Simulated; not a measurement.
How long does RPA@PBE take for C15H18Cl3CrO6?

C15H18Cl3CrO6 has 43 atoms, and is taken here as neutral and with spin multiplicity 4, which need not be its ground state. A run at the RPA@PBE/def2-SVP level (469 basis functions) needed 16 s, on one NVIDIA H100 GPU and 2 threads of an AMD EPYC 7R13 (Zen 3), building on an earlier run. Every run below took under a minute.

Neighbour distances include: Cr–O 1.95 Å, C–Cl 1.76 Å, C–O 1.28 Å, C–C 1.42 to 1.51 Å. Single points, computed with an electronic-structure code. Settings: unrestricted; no search from other starts. Each one ran with one NVIDIA H100 GPU and 2 threads of an AMD EPYC 7R13 (Zen 3).

Method    Basis                      Energy (hartree)  Correlation energy (hartree)  Dipole (D)  Wall time  Notes
PBE-D4    def2-TZVP (915 functions)  −3457.58292       –                             0.04        21 s       density fitting; started from an earlier run; also forces
B97M-V    def2-TZVP (915 functions)  −3458.83215       –                             –           32 s       density fitting; started from an earlier run
r²SCAN    def2-SVPD (697 functions)  −3457.18793       –                             0.04        18 s       density fitting; also forces
HF        def2-TZVP (915 functions)  −3450.11365       –                             –           21 s       density fitting; started from an earlier run
B3LYP-D4  6-31G (291 functions)      −3458.74325       –                             –           13 s
BHLYP-D4  def2-TZVP (915 functions)  −3458.94095       –                             –           19 s       density fitting; started from an earlier run
PBE0-D4   def2-TZVP (915 functions)  −3457.72082       –                             –           20 s       density fitting; started from an earlier run
MP2       def2-SVP (469 functions)   −3452.08954       −3.76457                      –           17 s       41 frozen orbitals; started from an earlier run
RPA@PBE   def2-SVP (469 functions)   −3453.96228       −6.00542                      –           16 s       41 frozen orbitals; started from an earlier run

No ratio to PBE-D4/def2-TZVP is drawn for the higher levels, since the runs differ in settings.

The RPA@PBE/def2-SVP run was launched with:
    dft run in.yaml --threads 2 --pin off --events-out ev --progress --plain --max-ram 32768MiB --backend cuda --devices 0, --max-vram 18GiB

Each time is the wall time of a single run on a shared host, where other jobs can slow it. Other jobs may have used the GPU too. The times of the program are those of a development build of December 2026. Results belong to these settings; their convergence is not shown here.
